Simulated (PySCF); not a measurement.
# The cost of calculations on C2H7BBrN

C2H7BBrN (SMILES C=C[BH-]([NH3+])Br) has 12 atoms, and is taken here as neutral and with spin multiplicity 1. An NMR calculation at the B3LYP/pcSseg-1 level (144 basis functions) needed 9.0 s in PySCF, on 1 thread of an Intel Xeon 6975P-C (Granite Rapids). Every run below took under a minute.

Neighbour distances include: B–Br 2.04 Å, C–C 1.34 Å, B–N 1.63 Å, B–C 1.58 Å. NMR calculations, run with PySCF 2.14.0 (with in-house routines). Settings: pcSseg-1 (144 functions); density fitting. Hardware for each run: 1 thread of an Intel Xeon 6975P-C (Granite Rapids).
- BLYP: 14 s; mean C shielding 32.1 ppm, mean H shielding 27.18 ppm, HOMO–LUMO gap 4.44 eV
- PBE: 14 s; mean C shielding 36.7 ppm, mean H shielding 26.96 ppm, HOMO–LUMO gap 4.58 eV
- B3LYP: 9.0 s; mean C shielding 34.3 ppm, mean H shielding 27.17 ppm, HOMO–LUMO gap 6.15 eV
- PBE0: 9.3 s; mean C shielding 39.4 ppm, mean H shielding 26.99 ppm, HOMO–LUMO gap 6.74 eV
- ωB97X-D: 12 s; mean C shielding 39.1 ppm, mean H shielding 27.12 ppm, HOMO–LUMO gap 10.40 eV

On like hardware and at like settings, PBE0 took about 0.65 times as long as PBE. A ratio under one can come from fewer iterations or a quieter host.

Times are wall-clock times, each measured once on a shared host, where other jobs can slow it. Results belong to these settings; their convergence is not shown here.
